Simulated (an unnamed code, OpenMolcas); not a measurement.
# SiNH3OF at 5 levels of theory: results, times and hardware

SiNH3OF (SMILES [NH][SiH](O)F) has 7 atoms, and is taken here as neutral and with spin multiplicity 2. A run at the PBE0/def2-SVP level (75 basis functions) took 31 s in OpenMolcas, on 1 thread of an Intel Xeon 6975P-C (Granite Rapids).

Neighbour distances include: Si–F 1.61 Å, Si–O 1.61 Å, Si–N 1.69 Å, Si–H 1.46 Å. Single points with forces, run with OpenMolcas 26.06. Settings: unrestricted. Each one ran with 1 thread of an Intel Xeon 6975P-C (Granite Rapids).
- PBE (6-31G, 46 functions): 14 s; energy −520.60600 hartree, dipole 2.46 D
- HF (def2-SVP, 75 functions): 5.4 s; energy −519.23774 hartree, dipole 2.41 D
- B3LYP (6-31G*, 70 functions; Cartesian functions): 29 s; energy −521.15734 hartree, dipole 2.07 D
- PBE0 (def2-SVP, 75 functions): 31 s; energy −520.52967 hartree, dipole 2.13 D

At the same numerical settings on the same kind of machine, PBE0/def2-SVP took about 5.7 times as long as HF/def2-SVP. No ratio to HF/def2-SVP is drawn for B3LYP/6-31G*, since the runs differ in settings.

Another geometry was used too. Neighbour distances include: Si–F 1.61 Å, Si–O 1.62 Å, Si–N 1.69 Å, Si–H 1.45 Å. Single point, run with the unnamed code. Settings: def2-SVP (75 functions); unrestricted; no search from other starts. r²SCAN-D4 result: energy −520.75859 hartree.

The PBE0/def2-SVP run was launched with `pymolcas job.inp > job.log`.

Times are wall-clock times, each measured once on a shared host, where other jobs can slow it. The unnamed code was a development build of December 2026. The results hold for the settings shown, and need not be converged.
